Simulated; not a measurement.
# C3H9GaO at 2 levels of theory: results, times and hardware

C3H9GaO has 14 atoms, and is taken here as neutral and with spin multiplicity 1. A run at the r²SCAN-D4/def2-SVP level (133 basis functions) took 1.5 s, on 2 threads of an Intel Xeon 6975P-C (Granite Rapids). Every run below took under ten seconds.

Neighbour distances: Ga–O 1.75 Å, C–O 1.40 Å, C–C 1.53 Å, C–H 1.08 to 1.10 Å. No bond of normal length joins C2H5GaO and CH4, which come within 3.18 Å. Single points, computed with an electronic-structure code. Hardware for each run: 2 threads of an Intel Xeon 6975P-C (Granite Rapids).

| Method | Basis | Energy (hartree) | Wall time | Notes |
| --- | --- | --- | --- | --- |
| r²SCAN-D4 | def2-SVP (133 functions) | −2119.31832 | 1.5 s | no search from other starts |
| HF | STO-3G (47 functions) | −2092.15783 | 0.78 s |  |

No cost ratio is given, since the runs differ in settings.

The r²SCAN-D4/def2-SVP run was launched with `dft run input.yaml --threads 2 --pin off --max-ram 4350MiB --events-out events.jsonl --progress --plain --runs-dir runs`.

Times are wall-clock times, each measured once on a shared host, where other jobs can slow it. The program was a development build of December 2026, and later builds may differ in speed. Unless noted, its times include a search for a lower state from other starts. Results belong to these settings; their convergence is not shown here.
